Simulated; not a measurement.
What PBE and B2PLYP cost for C7H7

C7H7 (SMILES C#C[C]1C=CCC1) has 14 atoms, and is taken here as neutral and with spin multiplicity 2. A run at the B2PLYP/def2-TZVPP level finished in 21 s, on 4 threads of an Arm Neoverse V1. Every run below took under a minute.

Neighbour distances: C–C 1.21 to 1.54 Å, C–H 1.06 to 1.10 Å. Single points, run with an electronic-structure code. Settings: def2-TZVPP; unrestricted. Each run used 4 threads of an Arm Neoverse V1.

Method     Energy (hartree)  Wall time  Notes
LDA        −268.41916        3.5 s
PBE-D4     −270.59328        7.2 s
r²SCAN-D4  −270.78453        16 s
B3LYP-D4   −270.97023        12 s
PBE0-D4    −270.62084        13 s
ωB97M-V    −270.82106        33 s
B2PLYP     −270.69347        21 s       7 frozen orbitals

No ratio to PBE-D4 is drawn for the higher levels, because of searches for a lower state.

The B2PLYP run was launched with:
    dft run input.yaml --threads 4 --pin off --max-ram 10240MiB --backend cpu --events-out ev --progress --plain --runs-dir out

Each time is the wall time of a single run on a shared host, where other jobs can slow it. The times of the program are those of a development build of December 2026. Unless noted, its times include a search for a lower state from other starts. The results hold for the settings shown, and need not be converged.
